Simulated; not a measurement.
# The cost of calculations on Ti2Se4

Ti2Se4 has 6 atoms, and is taken here as neutral and with spin multiplicity 1. A run at the MP2/def2-TZVP level (282 basis functions) took 96 s, on 4 threads of an Intel Xeon Platinum 8488C (Sapphire Rapids), building on an earlier run. Every run below took under five minutes.

Neighbour distances: Ti–Se 2.18 to 2.40 Å, Ti–Ti 3.13 Å. Single points, run with an electronic-structure code. Settings: def2-TZVP (282 functions); no search from other starts; started from an earlier run. Hardware for each run: 4 threads of an Intel Xeon Platinum 8488C (Sapphire Rapids).

| Method | Energy (hartree) | Correlation energy (hartree) | HOMO–LUMO gap (eV) | Dipole (D) | Wall time | Notes |
| --- | --- | --- | --- | --- | --- | --- |
| PBE-D4 | −11303.57459 | – | 1.36 | 0.23 | 6.5 s | also forces |
| r²SCAN-D4 | −11305.32693 | – | 1.63 | – | 9.5 s |  |
| PBE0-D4 | −11303.86315 | – | 3.20 | – | 18 s |  |
| r²SCANh-D4 | −11305.27347 | – | 2.34 | – | 17 s |  |
| B2PLYP | −11303.57489 | – | – | – | 19 s | 46 frozen orbitals |
| MP2 | −11298.28505 | −1.94276 | – | – | 96 s | 46 frozen orbitals |

No ratio to PBE-D4 is drawn for the higher levels, since the runs differ in settings.

The MP2 run was launched with `dft run in.yaml --threads 4 --pin off --events-out ev --progress --plain --max-ram 8704MiB`.

Each time is the wall time of a single run on a host shared with other jobs, which makes it rough. The times of the program are those of a development build of December 2026. The results hold for the settings shown, and need not be converged.
